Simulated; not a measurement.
# What r²SCAN and CCSD(T) cost for C3H9BO3

C3H9BO3 (SMILES COCCB(O)O) has 16 atoms, and is taken here as neutral and with spin multiplicity 1. A run at the CCSD(T)/def2-SVP level (143 basis functions) finished in 27 s, on 4 threads of an Arm Neoverse V2.

Neighbour distances include: C–O 1.41 to 1.43 Å, B–O 1.36 to 1.37 Å, C–C 1.53 Å, B–C 1.59 Å. Single points, run with an electronic-structure code. Hardware for each run: 4 threads of an Arm Neoverse V2.

| Method | Basis | Energy (hartree) | Correlation energy (hartree) | Wall time | Notes |
| --- | --- | --- | --- | --- | --- |
| MP2 | def2-TZVPP (343 functions) | −369.71892 | −1.33582 | 6.6 s | 7 frozen orbitals |
| CCSD(T) | def2-SVP (143 functions) | −369.10743 | −1.15445 | 27 s | 7 frozen orbitals |

No cost ratio is given, since the runs differ in settings.

Another geometry was used too. Neighbour distances include: C–O 1.40 to 1.42 Å, B–O 1.35 Å, C–C 1.53 Å, B–C 1.61 Å. Single point, run with an electronic-structure code. Settings: def2-SVP (143 functions); no search from other starts. r²SCAN-D4 took 1.5 s on 4 threads of an Arm Neoverse V2. Result: energy −369.88725 hartree.

The CCSD(T)/def2-SVP run was launched with `dft run input.yaml --threads 4 --pin off --max-ram 7830MiB --events-out events.jsonl --progress --plain --runs-dir runs`.

Times are wall-clock times, each measured once on a host shared with other jobs, which makes it rough. The times of the program are those of a development build of December 2026. Unless noted, its times include a search for a lower state from other starts. Results belong to these settings; their convergence is not shown here.
